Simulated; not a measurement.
# How long does r²SCAN take for Mg2Rh?

The system is a crystal of composition Mg2Rh. A relaxation of cell and atoms at the r²SCAN level (6 atoms, 4×4×4 k mesh) needed 73 s, on 1 thread of an Arm Neoverse V2.

Starting cell: 6 atoms, space group P4/nmm, edges of 4.004, 4.004 and 6.109 Å, angles of 90°, 16.32 Å³ per atom. Relaxations of cell and atoms, computed with an electronic-structure code. Settings: a 4×4×4 k mesh; no spin polarisation.
- PBE (plane waves to 420 eV with PAW): 47 s on 1 thread of an Arm Neoverse V1; relaxed volume 17.98 Å³/atom, no gap
- r²SCAN (plane waves to 500 eV with PAW): 73 s on 1 thread of an Arm Neoverse V2; relaxed volume 17.50 Å³/atom, no gap

No ratio is drawn from the two times, since the runs differ in hardware and settings.

The r²SCAN run was launched with `dft run input.yaml --threads 1 --pin off --max-ram 3072MiB --backend cpu --events-out ev --progress --plain --runs-dir out`.

Times are wall-clock times, each measured once on a host shared with other jobs, which makes it rough. The program was a development build of December 2026, and later builds may differ in speed. The results hold for the settings shown, and need not be converged.
